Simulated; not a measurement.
# Timings for C2H3FLi: HF and r²SCAN

C2H3FLi has 7 atoms, and is taken here as neutral and with spin multiplicity 2. A run at the r²SCAN-D4/def2-SVP level (66 basis functions) took 6.6 s, on 1 thread of an AMD EPYC (Zen 3).

Neighbour distances include: C–F 1.55 Å, C–C 1.48 Å, Li–F 1.78 Å, Li–C 1.85 Å. Single points, computed with an electronic-structure code. Settings: unrestricted. Hardware for each run: 1 thread of an AMD EPYC (Zen 3).

| Method | Basis | Energy (hartree) | Wall time | Notes |
| --- | --- | --- | --- | --- |
| r²SCAN-D4 | def2-SVP (66 functions) | −185.06702 | 6.6 s | no search from other starts |
| HF | STO-3G (23 functions) | −181.86460 | 1.1 s |  |

No cost ratio is given, since the runs differ in settings.

The r²SCAN-D4/def2-SVP run was launched with `dft run input.yaml --threads 1 --pin off --max-ram 2610MiB --events-out events.jsonl --progress --plain --runs-dir runs`.

Times are wall-clock times, each measured once on a host shared with other jobs, which makes it rough. The times of the program are those of a development build of December 2026. Unless noted, its times include a search for a lower state from other starts. Results belong to these settings; their convergence is not shown here.
